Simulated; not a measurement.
Timings for TlBr3: PBE and r²SCAN

The system is a crystal of composition TlBr3. A run at the r²SCAN level (8 atoms, 6×6×4 k mesh) finished in 42 s, on 1 thread of an Arm Neoverse V1. Every run below took under a minute.

Cell: 8 atoms, space group P-31m, edges of 7.120, 7.120 and 7.389 Å, angles of 90°, 90° and 120°, 40.55 Å³ per atom. Single points with forces and stress, computed with an electronic-structure code. Settings: no spin polarisation. Hardware for each run: 1 thread of an Arm Neoverse V1.

Method  Basis        k mesh  Gap (eV)  Pressure (GPa)  Largest force (eV/Å)  Wall time
PBE     PAW, 420 eV  3×3×2   1.59      0.0             0.002                 4.5 s
r²SCAN  PAW, 500 eV  6×6×4   1.90      −1.1            0.184                 42 s

No cost ratio is given, since the runs differ in settings.

The r²SCAN run was launched with:
    dft run input.yaml --threads 1 --pin off --max-ram 2560MiB --backend cpu --events-out ev --progress --plain --runs-dir out

Times are wall-clock times, each measured once on a shared host, where other jobs can slow it. The program was a development build of December 2026, and later builds may differ in speed. Gaps are read on the k mesh, which can miss the band edges. Results belong to these settings; their convergence is not shown here.
